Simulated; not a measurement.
# CHBN: results and run times by method

CHBN has 4 atoms, and is taken here as neutral and with spin multiplicity 2. A run at the CCSD(T)/def2-TZVPP level (107 basis functions) took 11 s, on 2 threads of an Arm Neoverse V1. Every run below took under a minute.

Neighbour distances: C–N 1.31 Å, B–N 1.42 Å, B–C 1.44 Å, C–H 1.09 Å. Single points, run with an electronic-structure code. Settings: def2-TZVPP (107 functions); unrestricted. Each one ran with 2 threads of an Arm Neoverse V1.

| Method | Energy (hartree) | Correlation energy (hartree) | Wall time | Notes |
| --- | --- | --- | --- | --- |
| PBE-D4 | −118.06477 | – | 1.1 s |  |
| r²SCAN-D4 | −118.14805 | – | 2.4 s |  |
| B3LYP-D4 | −118.22234 | – | 1.2 s |  |
| PBE0-D4 | −118.07135 | – | 1.2 s |  |
| ωB97M-V | −118.17552 | – | 4.2 s |  |
| CCSD(T) | −117.95290 | −0.43671 | 11 s | 3 frozen orbitals |

No ratio to PBE-D4 is drawn for the higher levels, because of different settings or searches for a lower state.

The CCSD(T) run was launched with `dft run in.yaml --threads 2 --pin off --events-out ev --progress --plain --max-ram 4352MiB`.

Times are wall-clock times, each measured once on a host shared with other jobs, which makes it rough. The program was a development build of December 2026, and later builds may differ in speed. Unless noted, its times include a search for a lower state from other starts. The results hold for the settings shown, and need not be converged.
